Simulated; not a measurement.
# The cost of calculations on Ga9P9

Ga9P9 has 18 atoms, and is taken here as neutral and with spin multiplicity 1. A run at the RPA@PBE/def2-SVP level (450 basis functions) took 14 s, on one NVIDIA H100 GPU and 2 threads of an AMD EPYC 7R13 (Zen 3), building on an earlier run. Every run below took under a minute.

Neighbour distances: Ga–Ga 2.54 to 2.85 Å, Ga–P 2.34 to 2.84 Å, P–P 2.22 to 2.31 Å. Single points, run with an electronic-structure code. Settings: def2-SVP (450 functions); no search from other starts; started from an earlier run. Each run used one NVIDIA H100 GPU and 2 threads of an AMD EPYC 7R13 (Zen 3).

| Method | Energy (hartree) | Correlation energy (hartree) | HOMO–LUMO gap (eV) | Dipole (D) | Wall time | Notes |
| --- | --- | --- | --- | --- | --- | --- |
| PBE-D4 | −20389.31613 | – | 1.17 | 2.05 | 6.5 s | density fitting; also forces |
| r²SCAN-D4 | −20392.94739 | – | 1.30 | – | 6.0 s | density fitting |
| PBE0-D4 | −20389.86544 | – | 2.33 | – | 11 s | density fitting |
| MP2 | −20375.95939 | −3.02642 | – | – | 10 s | 126 frozen orbitals |
| RPA@PBE | −20376.98228 | −4.35655 | – | – | 14 s | 126 frozen orbitals |

No ratio to PBE-D4 is drawn for the higher levels, since the runs differ in settings.

The RPA@PBE run was launched with `dft run in.yaml --threads 2 --pin off --events-out ev --progress --plain --max-ram 32768MiB --backend cuda --devices 0, --max-vram 18GiB`.

Each time is the wall time of a single run on a shared host, where other jobs can slow it. Other jobs may have used the GPU too. The program was a development build of December 2026, and later builds may differ in speed. The results hold for the settings shown, and need not be converged.
